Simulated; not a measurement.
# What PBE and PBE0 cost for BH2SF3

BH2SF3 has 7 atoms, and is taken here with a charge of +1 and with spin multiplicity 2. A run at the PBE0-D4/def2-TZVP level (173 basis functions) needed 3.0 s, on 4 threads of an Arm Neoverse V2, building on an earlier run. Every run below took under ten seconds.

Neighbour distances: B–F 1.33 to 1.34 Å, S–H 1.36 Å. No bond of normal length joins BF3 and H2S, which come within 2.71 Å. Single points, run with an electronic-structure code. Settings: def2-TZVP (173 functions); unrestricted; no search from other starts; started from an earlier run. Each run used 4 threads of an Arm Neoverse V2.
- PBE-D4: 3.2 s; energy −723.22290 hartree
- r²SCAN-D4: 4.8 s; energy −723.55231 hartree
- PBE0-D4: 3.0 s; energy −723.25484 hartree

No ratio to PBE-D4 is drawn for r²SCAN-D4 or PBE0-D4, because of a start from an earlier run.

The PBE0-D4 run was launched with `dft run in.yaml --threads 4 --pin off --events-out ev --progress --plain --max-ram 3916MiB`.

Times are wall-clock times, each measured once on a host shared with other jobs, which makes it rough. The times of the program are those of a development build of December 2026. Results belong to these settings; their convergence is not shown here.
